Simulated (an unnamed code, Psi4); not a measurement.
# WOCl2F2 at 13 levels of theory: results, times and hardware

WOCl2F2 (SMILES [O]=[W]([F])([F])([Cl])[Cl]) has 6 atoms, and is taken here as neutral and with spin multiplicity 1. A run at the CCSD(T)/def2-TZVPP level (233 basis functions) needed 5.5 min in the unnamed code, on 4 threads of an Arm Neoverse V1.

Neighbour distances: W–Cl 2.28 Å, W–F 1.86 Å, W–O 1.67 Å. Single points, computed with the unnamed code. Settings: core potential. Each one ran with 4 threads of an Arm Neoverse V1.

| Method | Basis | Energy (hartree) | Correlation energy (hartree) | HOMO–LUMO gap (eV) | Dipole (D) | Wall time | Notes |
| --- | --- | --- | --- | --- | --- | --- | --- |
| LDA | def2-TZVPP (233 functions) | −1257.99357 | – | 3.00 | – | 1.6 s |  |
| revPBE-D4 | def2-TZVPP (233 functions) | −1262.67295 | – | 3.08 | – | 2.2 s |  |
| B97M-V | def2-TZVPP (233 functions) | −1262.50659 | – | 3.52 | – | 11 s |  |
| r²SCAN-D4 | def2-TZVPP (233 functions) | −1262.71156 | – | 3.40 | 0.79 | 7.0 s | also forces |
| HSE06-D4 | def2-TZVPP (233 functions) | −1262.22239 | – | 4.32 | – | 4.1 s |  |
| LC-ωPBE | def2-TZVPP (233 functions) | −1262.42817 | – | 10.00 | – | 3.3 s |  |
| PBE0-D4 | def2-TZVPP (233 functions) | −1262.24928 | – | 5.09 | – | 3.8 s |  |
| B2PLYP | def2-TZVPP (233 functions) | −1262.31137 | – | – | – | 7.5 s | 13 frozen orbitals |
| MP2 | def2-QZVPP (392 functions) | −1261.33161 | −1.79942 | – | – | 17 s | 13 frozen orbitals |
| RPA@PBE | def2-TZVPP (233 functions) | −1261.76050 | −2.38402 | – | – | 7.0 s | 13 frozen orbitals |
| CCSD(T) | def2-TZVPP (233 functions) | −1261.16983 | −1.67718 | – | – | 5.5 min | 13 frozen orbitals |

On like hardware and at like settings, B2PLYP/def2-TZVPP took about 4.8 times as long as LDA/def2-TZVPP, RPA@PBE/def2-TZVPP about 4.5 times and CCSD(T)/def2-TZVPP about 210 times. No ratio to LDA/def2-TZVPP is drawn for r²SCAN-D4/def2-TZVPP or MP2/def2-QZVPP, since the runs differ in settings.

Neighbour distances: W–Cl 2.28 Å, W–F 1.86 Å, W–O 1.67 Å. Single points, computed with Psi4 1.11. Settings: density fitting; core potential.

| Method | Basis | Energy (hartree) | Correlation energy (hartree) | HOMO–LUMO gap (eV) | Dipole (D) | Notes |
| --- | --- | --- | --- | --- | --- | --- |
| PBE-D4 | def2-TZVPP (233 functions) | −1262.26280 | – | 3.06 | 0.79 |  |
| r²SCAN-D4 | def2-TZVPP (233 functions) | −1262.71163 | – | 3.40 | 0.79 |  |
| B3LYP-D4 | def2-TZVPP (233 functions) | −1262.88816 | – | 4.62 | 0.94 |  |
| MP2 | def2-QZVPP (392 functions) | −1261.33078 | −1.79874 | – | – | 13 frozen orbitals; density fitting for correlation |

No ratio to PBE-D4/def2-TZVPP is drawn for r²SCAN-D4/def2-TZVPP, B3LYP-D4/def2-TZVPP or MP2/def2-QZVPP, since the runs differ in hardware or settings.

The CCSD(T)/def2-TZVPP run was launched with `dft run in.yaml --threads 4 --pin off --events-out ev --progress --plain --max-ram 10444MiB`.

Each time is the wall time of a single run on a shared host, where other jobs can slow it. The unnamed code was a development build of December 2026, and later builds may differ in speed. Unless noted, its times include a search for a lower state from other starts. Results belong to these settings; their convergence is not shown here.
